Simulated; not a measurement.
# SiSbNH2F: results and run times by method

SiSbNH2F (SMILES [F][Sb+]1=[SiH][NH]1) has 6 atoms, and is taken here with a charge of +1 and with spin multiplicity 1. A run at the r²SCAN-D4/def2-SVP level (82 basis functions) took 1.6 s, on 2 threads of an Arm Neoverse V2.

Neighbour distances include: Si–Sb 2.59 Å, Sb–F 1.99 Å, Sb–N 2.15 Å, Si–N 1.66 Å. Single points, computed with an electronic-structure code. Each run used 2 threads of an Arm Neoverse V2.

| Method | Basis | Energy (hartree) | HOMO–LUMO gap (eV) | Wall time | Notes |
| --- | --- | --- | --- | --- | --- |
| r²SCAN-D4 | def2-SVP (82 functions) | −685.04453 | 3.33 | 1.6 s | no search from other starts; core potential |
| HF | STO-3G (48 functions) | −6689.68546 | – | 0.32 s |  |

No ratio is drawn from the two times, since the runs differ in settings.

The r²SCAN-D4/def2-SVP run was launched with `dft run input.yaml --threads 2 --pin off --max-ram 4350MiB --events-out events.jsonl --progress --plain --runs-dir runs`.

Each time is the wall time of a single run on a shared host, where other jobs can slow it. The program was a development build of December 2026, and later builds may differ in speed. Unless noted, its times include a search for a lower state from other starts. Results belong to these settings; their convergence is not shown here.
